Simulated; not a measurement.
Timings for PtSi47C48: PBEsol and HSE06

The system is a supercell of composition PtSi47C48. A run at the HSE06 level (96 atoms, 1×1×1 shifted k mesh) took 54 s, on one NVIDIA H100 GPU and 2 threads of an AMD EPYC 7R13 (Zen 3). Every run below took under a minute.

Cell: 96 atoms, edges of 9.234, 10.663 and 10.076 Å, angles of 90°, 10.33 Å³ per atom. Single point with forces, populations and analysis of states, run with an electronic-structure code. Settings: plane waves to 420 eV with PAW; a 1×1×1 shifted k mesh; no spin polarisation; symmetry off. HSE06 took 54 s on one NVIDIA H100 GPU and 2 threads of an AMD EPYC 7R13 (Zen 3). Result: largest force 0.135 eV/Å.

At one k point in this cell, the results of HSE06 may be off.

Starting cell: 96 atoms, edges of 9.234, 10.663 and 10.076 Å, angles of 90°, 10.33 Å³ per atom. Its atoms' positions may differ from those above. Relaxation of the atoms, run with an electronic-structure code. Further output: populations. Settings: plane waves to 420 eV with PAW; a 1×1×1 shifted k mesh; no spin polarisation; symmetry off. PBEsol took 17 s on one NVIDIA H100 GPU and 2 threads of an AMD EPYC 7R13 (Zen 3). Result: gap 0.21 eV.

The HSE06 run was launched with:
    dft run in.yaml --threads 2 --pin off --max-ram 30400MiB --runs-dir r --events-out ev --progress --plain --backend cuda --devices 0, --max-vram 18GiB

Times are wall-clock times, each measured once on a host shared with other jobs, which makes it rough. Other jobs may have used the GPU too. The program was a development build of December 2026, and later builds may differ in speed. Gaps lie between the cell's highest filled and lowest empty level on the k mesh. Results belong to these settings; their convergence is not shown here.
